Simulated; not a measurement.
# B8 at 8 levels of theory: results, times and hardware

B8 has 8 atoms, and is taken here with a charge of +1 and with spin multiplicity 2. A run at the CCSD(T)/def2-SVP level (112 basis functions) took 12 s, on 4 threads of an Intel Xeon Platinum 8488C (Sapphire Rapids), building on an earlier run.

Neighbour distances: B–B 1.57 to 1.89 Å. Single points, run with an electronic-structure code. Settings: unrestricted; no search from other starts; started from an earlier run. Each run used 4 threads of an Intel Xeon Platinum 8488C (Sapphire Rapids).

| Method | Basis | Energy (hartree) | Correlation energy (hartree) | Wall time | Notes |
| --- | --- | --- | --- | --- | --- |
| BLYP-D4 | def2-TZVP (248 functions) | −198.18032 | – | 3.3 s |  |
| PBE-D4 | def2-TZVP (248 functions) | −197.96382 | – | 3.4 s | also forces |
| r²SCAN-D4 | def2-TZVP (248 functions) | −198.13733 | – | 6.0 s |  |
| CAM-B3LYP-D4 | def2-TZVP (248 functions) | −198.07066 | – | 6.5 s |  |
| PBE0-D4 | def2-TZVP (248 functions) | −197.98574 | – | 5.5 s |  |
| B2PLYP | def2-TZVP (248 functions) | −198.03928 | – | 6.0 s | 8 frozen orbitals |
| MP2 | def2-TZVP (248 functions) | −197.60871 | −0.72739 | 4.9 s | 8 frozen orbitals |
| CCSD(T) | def2-SVP (112 functions) | −197.37245 | −0.69722 | 12 s | 8 frozen orbitals |

No ratio to PBE-D4/def2-TZVP is drawn for the higher levels, since the runs differ in settings.

The CCSD(T)/def2-SVP run was launched with `dft run in.yaml --threads 4 --pin off --events-out ev --progress --plain --max-ram 4787MiB`.

Each time is the wall time of a single run on a host shared with other jobs, which makes it rough. The program was a development build of December 2026, and later builds may differ in speed. Results belong to these settings; their convergence is not shown here.
